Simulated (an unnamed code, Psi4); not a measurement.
# How long does MP2 take for CH2BF2O?

CH2BF2O has 7 atoms, and is taken here as neutral and with spin multiplicity 2. A run at the MP2/def2-SVP level (80 basis functions) finished in 1.2 s in the unnamed code, on 1 thread of an Arm Neoverse V1.

Neighbour distances include: C–F 1.37 Å, C–O 1.37 Å, B–F 1.30 Å, B–C 1.60 Å. Single points, computed with the unnamed code. Settings: def2-SVP (80 functions); unrestricted. Each one ran with 1 thread of an Arm Neoverse V1.
- PBE: 2.9 s; energy −338.41460 hartree
- HF: 0.99 s; energy −337.17012 hartree
- B3LYP: 3.6 s; energy −338.77158 hartree
- ωB97M-V: 16 s; energy −338.66691 hartree
- MP2 (5 frozen orbitals): 1.2 s; energy −337.91035 hartree, correlation energy −0.74023 hartree

No ratio to PBE is drawn for B3LYP, ωB97M-V or MP2, because of searches for a lower state.

Another geometry was used too. Neighbour distances include: C–F 1.39 Å, C–O 1.38 Å, B–F 1.31 Å, B–C 1.60 Å. Single point, run with Psi4 1.11. Settings: def2-SVP (80 functions); unrestricted; density fitting. r²SCAN-D4 result: energy −338.60968 hartree, dipole 2.22 D.

The MP2 run was launched with `dft run run.yaml --threads 1 --pin off --max-ram 3480MiB --events-out events.jsonl --progress --plain --runs-dir runs`.

Times are wall-clock times, each measured once on a host shared with other jobs, which makes it rough. The unnamed code was a development build of December 2026, and later builds may differ in speed. Unless noted, its times include a search for a lower state from other starts. The results hold for the settings shown, and need not be converged.
